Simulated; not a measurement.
Timings for Si2NH3BrF: r²SCAN, CCSD(T) and more

Si2NH3BrF (SMILES F[SiH2]N[Si]Br) has 8 atoms, and is taken here as neutral and with spin multiplicity 1. A run at the CCSD(T)/def2-SVP level (111 basis functions) needed 23 s, on 2 threads of an Arm Neoverse N1. Every run below took under a minute.

Neighbour distances include: Si–Br 2.31 Å, Si–F 1.63 Å, Si–N 1.72 to 1.76 Å, Si–H 1.48 Å. Single points, computed with an electronic-structure code. Hardware for each run: 2 threads of an Arm Neoverse N1.

Method   Basis                       Energy (hartree)  Correlation energy (hartree)  HOMO–LUMO gap (eV)  Dipole (D)  Wall time  Notes
PBE0     def2-TZVPD (247 functions)  −3309.07209       –                             5.20                1.28        24 s       also forces
MP2      def2-TZVPP (236 functions)  −3307.11242       −0.95241                      –                   –           13 s       21 frozen orbitals
CCSD(T)  def2-SVP (111 functions)    −3306.24484       −0.80981                      –                   –           23 s       21 frozen orbitals

No ratio to PBE0/def2-TZVPD is drawn for MP2/def2-TZVPP or CCSD(T)/def2-SVP, since the runs differ in settings.

Another geometry was used too. Neighbour distances include: Si–Br 2.29 Å, Si–F 1.61 Å, Si–N 1.73 Å, Si–H 1.45 Å. Single point, run with an electronic-structure code. Settings: def2-SVP (111 functions); no search from other starts. r²SCAN-D4 took 4.2 s on 2 threads of an Arm Neoverse N1. Result: energy −3308.92054 hartree.

The CCSD(T)/def2-SVP run was launched with:
    dft run input.yaml --threads 2 --pin off --max-ram 4350MiB --events-out events.jsonl --progress --plain --runs-dir runs

Times are wall-clock times, each measured once on a host shared with other jobs, which makes it rough. The program was a development build of December 2026, and later builds may differ in speed. Unless noted, its times include a search for a lower state from other starts. The results hold for the settings shown, and need not be converged.
